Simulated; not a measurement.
# MoPt3 at 2 levels of theory: results, times and hardware

The system is a crystal of composition MoPt3. A relaxation of cell and atoms at the r²SCAN level (4 atoms, 6×4×4 k mesh) finished in 13 s, on 4 threads of an Intel Xeon 6975P-C (Granite Rapids). Every run below took under ten minutes.

Starting cell: 4 atoms, space group Pmm2, edges of 2.793, 4.565 and 4.898 Å, angles of 90°, 15.61 Å³ per atom. Relaxations of cell and atoms, run with an electronic-structure code. Settings: no spin polarisation.

| Method | Basis | k mesh | Relaxed volume (Å³/atom) | Gap (eV) | Wall time | Hardware |
| --- | --- | --- | --- | --- | --- | --- |
| PBE | PAW, 420 eV | 16×10×10 | 15.54 | none | 6.4 min | 1 thread, Arm Neoverse V1 |
| r²SCAN | PAW, 500 eV | 6×4×4 | 15.21 | none | 13 s | 4 threads, Intel Xeon 6975P-C (Granite Rapids) |

No cost ratio is given, since the runs differ in hardware and settings.

The r²SCAN run was launched with `dft run input.yaml --threads 4 --pin off --max-ram 10240MiB --backend cpu --events-out ev --progress --plain --runs-dir out`.

Times are wall-clock times, each measured once on a shared host, where other jobs can slow it. The times of the program are those of a development build of December 2026. Results belong to these settings; their convergence is not shown here.
